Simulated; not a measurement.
# CH3FOSn at 2 levels of theory: results, times and hardware

CH3FOSn (SMILES C[O][Sn][F]) has 7 atoms, and is taken here as neutral and with spin multiplicity 3, which need not be its ground state. A run at the PBE0/def2-TZVPD level (200 basis functions) took 55 s, on 2 threads of an AMD EPYC (Zen 3). Every run below took under a minute.

Neighbour distances: Sn–F 1.97 Å, Sn–O 1.99 Å, C–O 1.40 Å, C–H 1.10 to 1.11 Å. Single point, computed with an electronic-structure code. Settings: def2-TZVPD (200 functions); unrestricted; core potential. PBE0 took 55 s on 2 threads of an AMD EPYC (Zen 3). Result: energy −429.09110 hartree.

Another geometry was used too. Neighbour distances: Sn–F 2.09 Å, Sn–O 2.00 Å, C–O 1.41 Å, C–H 1.09 Å. Single point, computed with an electronic-structure code. Settings: def2-SVP (83 functions); unrestricted; no search from other starts; core potential. r²SCAN-D4 took 19 s on 2 threads of an AMD EPYC (Zen 3). Result: energy −428.99065 hartree.

The PBE0/def2-TZVPD run was launched with `dft run input.yaml --threads 2 --pin off --max-ram 4350MiB --events-out events.jsonl --progress --plain --runs-dir runs`.

Times are wall-clock times, each measured once on a shared host, where other jobs can slow it. The times of the program are those of a development build of December 2026. Unless noted, its times include a search for a lower state from other starts. The results hold for the settings shown, and need not be converged.
